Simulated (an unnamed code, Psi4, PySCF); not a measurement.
# Timings for C5H8OS: CCSD(T) and more

C5H8OS (SMILES O=C1CCSCC1) has 15 atoms, and is taken here as neutral and with spin multiplicity 1. A run at the CCSD(T)/def2-TZVPP level (340 basis functions) needed 9.1 s in the unnamed code, on one NVIDIA H100 GPU and 2 threads of an AMD EPYC 7R13 (Zen 3).

Neighbour distances: C–S 1.81 Å, C–O 1.20 Å, C–C 1.51 to 1.52 Å, C–H 1.09 to 1.10 Å. Single points, run with the unnamed code. Each one ran with one NVIDIA H100 GPU and 2 threads of an AMD EPYC 7R13 (Zen 3).

| Method | Basis | Energy (hartree) | Correlation energy (hartree) | HOMO–LUMO gap (eV) | Dipole (D) | Wall time | Notes |
| --- | --- | --- | --- | --- | --- | --- | --- |
| LDA | def2-TZVPP (340 functions) | −665.15902 | – | 3.38 | – | 2.1 s |  |
| BLYP-D4 | def2-TZVPP (340 functions) | −668.79275 | – | 3.51 | – | 2.3 s |  |
| B97M-V | def2-TZVPP (340 functions) | −668.76375 | – | 4.22 | – | 3.5 s |  |
| r²SCAN-D4 | def2-TZVPP (340 functions) | −668.70119 | – | 3.99 | 1.23 | 2.5 s | also forces |
| BHLYP-D4 | def2-TZVPP (340 functions) | −668.73025 | – | 8.30 | – | 2.4 s |  |
| HSE06-D4 | def2-TZVPP (340 functions) | −668.41485 | – | 5.12 | – | 2.9 s |  |
| PBE0-D4 | def2-TZVPP (340 functions) | −668.43818 | – | 5.91 | – | 2.5 s |  |
| PBE-QIDH | def2-TZVPP (340 functions) | −668.30111 | – | – | – | 3.5 s | 11 frozen orbitals |
| MP2 | def2-QZVPP (652 functions) | −667.84884 | −1.32032 | – | – | 6.0 s | 11 frozen orbitals |
| RPA@PBE | def2-TZVPP (340 functions) | −668.42724 | −1.99799 | – | – | 6.5 s | 11 frozen orbitals |
| CCSD(T) | def2-TZVPP (340 functions) | −667.84788 | −1.34265 | – | – | 9.1 s | 11 frozen orbitals |

No ratio to LDA/def2-TZVPP is drawn for the higher levels, because of different settings or a GPU on a shared host.

Another geometry was used too. Neighbour distances: C–S 1.80 Å, C–O 1.21 Å, C–C 1.51 to 1.53 Å, C–H 1.09 to 1.10 Å. Single points, computed with Psi4 1.11. Settings: 6-31G* (118 functions).

| Method | Energy (hartree) | Correlation energy (hartree) | HOMO–LUMO gap (eV) | Dipole (D) | Notes |
| --- | --- | --- | --- | --- | --- |
| SVWN5 | −665.01219 | – | 3.72 | 1.09 |  |
| r²SCAN | −668.55405 | – | 4.31 | 1.11 |  |
| HF | −666.37339 | – | 13.53 | 1.49 |  |
| TPSSh | −668.77424 | – | 5.06 | 1.09 |  |
| DSD-PBEP86 | −667.81494 | – | – | – | 11 frozen orbitals; density fitting for correlation |
| MP2 | −667.30450 | −0.93111 | – | – | 11 frozen orbitals |

The geometry is the same as just above. Single point, computed with the unnamed code. Settings: STO-6G (47 functions). CCSDT (11 frozen orbitals) took 15 s on 4 threads of an Arm Neoverse V2. Result: energy −664.73657 hartree, correlation energy −0.43571 hartree.

Another geometry was used too. Neighbour distances: C–S 1.83 Å, C–O 1.20 Å, C–C 1.51 to 1.52 Å, C–H 1.09 Å. Single points, run with PySCF 2.14.0. Settings: 6-31G* (118 functions). Each run used 1 thread of an Intel Xeon at 2.7 GHz.

| Method | Energy (hartree) | HOMO–LUMO gap (eV) | Dipole (D) | Notes |
| --- | --- | --- | --- | --- |
| PBE | −668.21809 | 3.65 | 0.73 |  |
| r²SCAN | −668.54970 | 4.10 | 0.81 |  |
| B3LYP | −668.74814 | 5.60 | 0.91 |  |
| B2PLYP | −668.28577 | – | – | 11 frozen orbitals |

The CCSD(T)/def2-TZVPP run was launched with `dft run in.yaml --threads 2 --pin off --events-out ev --progress --plain --max-ram 22528MiB --backend cuda --devices 0, --max-vram 18GiB`.

Each time is the wall time of a single run on a host shared with other jobs, which makes it rough. Other jobs may have used the GPU too. The unnamed code was a development build of December 2026, and later builds may differ in speed. Unless noted, its times include a search for a lower state from other starts. Results belong to these settings; their convergence is not shown here.
